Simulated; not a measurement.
# Timings for C3H11NOSi: PBE and PBE0

C3H11NOSi (SMILES CC[SiH](O)CN) has 17 atoms, and is taken here as neutral and with spin multiplicity 1. A geometry optimisation at the PBE0-D4/STO-3G level (45 basis functions) took 45 s, on 1 thread of an Intel Xeon Platinum 8375C (Ice Lake). Every run below took under a minute.

Neighbour distances at the start include: Si–O 1.74 Å, Si–C 1.86 to 1.88 Å, C–N 1.50 Å, C–C 1.53 Å. Geometry optimisations, run with an electronic-structure code.

| Method | Basis | Energy (hartree) | Dipole (D) | Wall time | Hardware |
| --- | --- | --- | --- | --- | --- |
| PBE-D4 | def2-SVP (143 functions) | −539.71560 | 3.06 | 44 s | 2 threads, Intel Xeon Platinum 8375C (Ice Lake) |
| PBE0-D4 | STO-3G (45 functions) | −533.52181 | 3.17 | 45 s | 1 thread, Intel Xeon Platinum 8375C (Ice Lake) |

No cost ratio is given, since the runs differ in hardware and settings.

The PBE0-D4/STO-3G run was launched with `dft run input.yaml --threads 1 --pin off --max-ram 2048MiB --backend cpu --events-out ev --progress --plain --runs-dir out`.

Each time is the wall time of a single run on a host shared with other jobs, which makes it rough. The times of the program are those of a development build of December 2026. Unless noted, its times include a search for a lower state from other starts. Results belong to these settings; their convergence is not shown here.
